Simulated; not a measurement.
CH2SSi at 3 levels of theory: results, times and hardware

CH2SSi (SMILES C1[Si]=[S+]1) has 5 atoms, and is taken here with a charge of +1 and with spin multiplicity 2. A run at the CCSD(T)/def2-TZVP level (117 basis functions) needed 37 s, on 1 thread of an Arm Neoverse V2. Every run below took under a minute.

Neighbour distances: Si–S 2.12 Å, C–S 1.76 Å, Si–C 2.26 Å, C–H 1.09 Å. Single points, run with an electronic-structure code. Settings: unrestricted. Hardware for each run: 1 thread of an Arm Neoverse V2.

Method   Basis                       Energy (hartree)  Correlation energy (hartree)  Wall time  Notes
PBE0     def2-TZVPD (144 functions)  −726.36404        –                             9.9 s      also forces
CCSD(T)  def2-TZVP (117 functions)   −725.65403        −0.44994                      37 s       11 frozen orbitals

No ratio is drawn from the two times, since the runs differ in settings.

Another geometry was used too. Neighbour distances: Si–S 2.40 Å, C–S 1.80 Å, Si–C 1.93 Å, C–H 1.09 Å. Single point, computed with an electronic-structure code. Settings: def2-SVP (60 functions); unrestricted; no search from other starts. r²SCAN-D4 took 3.6 s on 1 thread of an Arm Neoverse V2. Result: energy −726.29697 hartree.

The CCSD(T)/def2-TZVP run was launched with:
    dft run input.yaml --threads 1 --pin off --max-ram 2610MiB --events-out events.jsonl --progress --plain --runs-dir runs

Each time is the wall time of a single run on a host shared with other jobs, which makes it rough. The times of the program are those of a development build of December 2026. Unless noted, its times include a search for a lower state from other starts. The results hold for the settings shown, and need not be converged.
